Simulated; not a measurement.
# Timings for CH2BI: PBE, CCSD(T) and more

CH2BI has 5 atoms, and is taken here as neutral and with spin multiplicity 1. A run at the CCSD(T)/def2-TZVPP level (140 basis functions) needed 32 s, on 2 threads of an Arm Neoverse V1. Every run below took under a minute.

Neighbour distances: C–I 1.95 Å, B–C 1.39 Å, B–H 1.20 Å. Single points, computed with an electronic-structure code. Settings: def2-TZVPP (140 functions); core potential. Each run used 2 threads of an Arm Neoverse V1.

| Method | Energy (hartree) | Correlation energy (hartree) | HOMO–LUMO gap (eV) | Wall time | Notes |
| --- | --- | --- | --- | --- | --- |
| PBE-D4 | −361.66649 | – | – | 1.5 s |  |
| r²SCAN-D4 | −361.84098 | – | – | 3.6 s |  |
| B3LYP-D4 | −361.87672 | – | – | 2.7 s |  |
| PBE0-D4 | −361.69341 | – | 3.40 | 2.5 s |  |
| ωB97M-V | −361.71423 | – | – | 7.5 s |  |
| CCSD(T) | −361.03523 | −0.76181 | – | 32 s | 6 frozen orbitals |

On like hardware and at like settings, r²SCAN-D4 took about 2.4 times as long as PBE-D4, ωB97M-V about 5.0 times and CCSD(T) about 21 times.

The CCSD(T) run was launched with `dft run in.yaml --threads 2 --pin off --events-out ev --progress --plain --max-ram 4352MiB`.

Each time is the wall time of a single run on a shared host, where other jobs can slow it. The times of the program are those of a development build of December 2026. Unless noted, its times include a search for a lower state from other starts. Results belong to these settings; their convergence is not shown here.
